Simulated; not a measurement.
How long does B97 take for C2H5Cl2Ga?

C2H5Cl2Ga has 10 atoms, and is taken here with a charge of +1 and with spin multiplicity 2. A run at the B97/aug-cc-pVDZ level (181 basis functions) took 49 s, on 4 threads of an Arm Neoverse V1. Every run below took under five minutes.

Neighbour distances include: Ga–Cl 2.80 Å, Ga–C 2.01 Å, C–Cl 1.77 to 1.82 Å, C–C 1.50 Å. Single points with forces, run with an electronic-structure code. Settings: unrestricted. Each run used 4 threads of an Arm Neoverse V1.

Method  Basis                        Energy (hartree)  Wall time
HF      aug-pcseg-2 (366 functions)  −2920.59010       3.6 min
B97     aug-cc-pVDZ (181 functions)  −2923.84160       49 s

No cost ratio is given, since the runs differ in settings.

The B97/aug-cc-pVDZ run was launched with:
    dft run in.yaml --threads 4 --pin off --events-out ev --progress --plain --max-ram 10444MiB

Each time is the wall time of a single run on a host shared with other jobs, which makes it rough. The times of the program are those of a development build of December 2026. Unless noted, its times include a search for a lower state from other starts. Results belong to these settings; their convergence is not shown here.
